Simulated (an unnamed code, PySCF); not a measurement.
# C6H7B: results and run times by method

C6H7B (SMILES C#CC1=CCBC1) has 14 atoms, and is taken here as neutral and with spin multiplicity 1. A run at the CCSD(T)/def2-SVP level (133 basis functions) needed 13 s in the unnamed code, on 4 threads of an Arm Neoverse V2.

Neighbour distances: C–C 1.22 to 1.53 Å, B–C 1.57 to 1.58 Å, C–H 1.07 to 1.11 Å, B–H 1.21 Å. Single points, run with the unnamed code. Hardware for each run: 4 threads of an Arm Neoverse V2.

| Method | Basis | Energy (hartree) | Correlation energy (hartree) | Wall time | Notes |
| --- | --- | --- | --- | --- | --- |
| MP2 | def2-TZVPP (315 functions) | −257.01388 | −1.04209 | 5.1 s | 7 frozen orbitals |
| CCSD(T) | def2-SVP (133 functions) | −256.64918 | −0.95540 | 13 s | 7 frozen orbitals |

No cost ratio is given, since the runs differ in settings.

Another geometry was used too. Neighbour distances: C–C 1.20 to 1.51 Å, B–C 1.58 Å, C–H 1.05 to 1.09 Å, B–H 1.17 Å. NMR calculation with field gradients and fields on a grid, computed with PySCF 2.14.0 (with in-house routines). Settings: pcSseg-1 (154 functions); density fitting; PBE0. Result: mean C shielding 95.9 ppm, mean H shielding 27.64 ppm, HOMO–LUMO gap 5.49 eV.

Neighbour distances: C–C 1.20 to 1.51 Å, B–C 1.58 Å, C–H 1.05 to 1.09 Å, B–H 1.17 Å. Single point, run with the unnamed code. Settings: def2-SVP (133 functions); no search from other starts. r²SCAN-D4 took 1.1 s on 4 threads of an Arm Neoverse V2. Result: energy −257.25217 hartree.

The CCSD(T)/def2-SVP run was launched with `dft run input.yaml --threads 4 --pin off --max-ram 7830MiB --events-out events.jsonl --progress --plain --runs-dir runs`.

Times are wall-clock times, each measured once on a shared host, where other jobs can slow it. The times of the unnamed code are those of a development build of December 2026. Unless noted, its times include a search for a lower state from other starts. The results hold for the settings shown, and need not be converged.
